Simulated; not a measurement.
What LDA and CCSD(T) cost for C2H6InN

C2H6InN (SMILES C=[CH][InH][NH2]) has 10 atoms, and is taken here as neutral and with spin multiplicity 1. A run at the CCSD(T)/def2-TZVPP level (227 basis functions) finished in 2.3 min, on 4 threads of an Arm Neoverse V1.

Neighbour distances include: In–N 2.01 Å, In–C 2.13 Å, C–C 1.33 Å, In–H 1.71 Å. Single points, computed with an electronic-structure code. Settings: core potential. Hardware for each run: 4 threads of an Arm Neoverse V1.

Method      Basis                       Energy (hartree)  Correlation energy (hartree)  HOMO–LUMO gap (eV)  Dipole (D)  Wall time  Notes
LDA         def2-TZVPP (227 functions)  −323.19752        –                             3.60                –           1.1 s
revPBE-D4   def2-TZVPP (227 functions)  −324.75325        –                             3.67                –           1.9 s
B97M-V      def2-TZVPP (227 functions)  −324.71876        –                             4.00                –           9.0 s
r²SCAN-D4   def2-TZVPP (227 functions)  −324.71430        –                             4.07                0.55        4.7 s      also forces
HSE06-D4    def2-TZVPP (227 functions)  −324.55410        –                             4.93                –           2.9 s
PBE0-D4     def2-TZVPP (227 functions)  −324.56370        –                             5.70                –           2.5 s
r²SCANh-D4  def2-TZVPP (227 functions)  −324.69356        –                             4.84                –           4.5 s
PBE-QIDH    def2-TZVPP (227 functions)  −324.33438        –                             –                   –           5.5 s      7 frozen orbitals
MP2         def2-QZVPP (433 functions)  −323.97276        −1.06117                      –                   –           18 s       7 frozen orbitals
RPA@PBE     def2-TZVPP (227 functions)  −324.16456        −1.31385                      –                   –           7.0 s      7 frozen orbitals
CCSD(T)     def2-TZVPP (227 functions)  −323.79786        −0.89431                      –                   –           2.3 min    7 frozen orbitals

With matching settings and hardware, PBE-QIDH/def2-TZVPP took about 5.0 times as long as LDA/def2-TZVPP, RPA@PBE/def2-TZVPP about 6.4 times and CCSD(T)/def2-TZVPP about 130 times. No ratio to LDA/def2-TZVPP is drawn for r²SCAN-D4/def2-TZVPP or MP2/def2-QZVPP, since the runs differ in settings.

The CCSD(T)/def2-TZVPP run was launched with:
    dft run in.yaml --threads 4 --pin off --events-out ev --progress --plain --max-ram 10444MiB

Each time is the wall time of a single run on a host shared with other jobs, which makes it rough. The program was a development build of December 2026, and later builds may differ in speed. Unless noted, its times include a search for a lower state from other starts. Results belong to these settings; their convergence is not shown here.
